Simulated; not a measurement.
# What PBE and PBE0 cost for C7H20InN

C7H20InN has 29 atoms, and is taken here as neutral and with spin multiplicity 3, which need not be its ground state. A run at the PBE0-D4/def2-TZVP level (418 basis functions) needed 3.5 min, on 4 threads of an Arm Neoverse V1. Every run below took under five minutes.

Neighbour distances include: In–N 2.41 Å, In–C 2.21 Å, C–N 1.47 Å, C–C 1.53 Å. Single points, run with an electronic-structure code. Settings: def2-TZVP (418 functions); unrestricted; no search from other starts; core potential. Each run used 4 threads of an Arm Neoverse V1.

| Method | Energy (hartree) | Wall time | Notes |
| --- | --- | --- | --- |
| PBE-D4 | −523.16146 | 28 s | started from an earlier run |
| r²SCAN-D4 | −523.47333 | 99 s | started from an earlier run |
| PBE0-D4 | −523.20452 | 3.5 min |  |

No ratio to PBE-D4 is drawn for r²SCAN-D4 or PBE0-D4, because of different settings or a start from an earlier run.

The PBE0-D4 run was launched with `dft run in.yaml --threads 4 --pin off --events-out ev --progress --plain --max-ram 6963MiB`.

Each time is the wall time of a single run on a host shared with other jobs, which makes it rough. The times of the program are those of a development build of December 2026. Results belong to these settings; their convergence is not shown here.
